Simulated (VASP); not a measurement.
TlB2Pb at 2 levels of theory: results, times and hardware

The system is a crystal of composition TlB2Pb. A run at the HSE06 level (4 atoms, 3×3×3 k mesh) took 5.4 min in VASP, with 1 MPI rank on an Intel Xeon Platinum 8488C (Sapphire Rapids).

Cell: 4 atoms, space group R-3m, edges of 3.807, 3.807 and 6.843 Å, angles of 73.9°, 73.9° and 60°, 20.34 Å³ per atom. Single points with forces and stress, computed with VASP 6.6.1. Settings: no spin polarisation.

Method  Basis                        k mesh  Gap (eV)  Pressure (GPa)  Largest force (eV/Å)  Wall time  Hardware                                                 Notes
PBE     PAW (B, Pb_d, Tl_d), 500 eV  8×8×8   none      −6.3            0.093                 64 s       1 MPI rank, Intel Xeon                                   also fields on a grid
HSE06   PAW (B, Pb_d, Tl_d), 420 eV  3×3×3   none      −9.4            0.298                 5.4 min    1 MPI rank, Intel Xeon Platinum 8488C (Sapphire Rapids)

No cost ratio is given, since the runs differ in hardware and settings. The time of HSE06 includes a first step with PBE, which took 6.3 s.

Each step of the HSE06 run was launched with:
    mpirun -np 1 vasp_std > vasp.out

Each time is the wall time of a single run on a shared host, where other jobs can slow it. The 3×3×3 mesh is coarse, and a denser one would cost more. The results hold for the settings shown, and need not be converged.
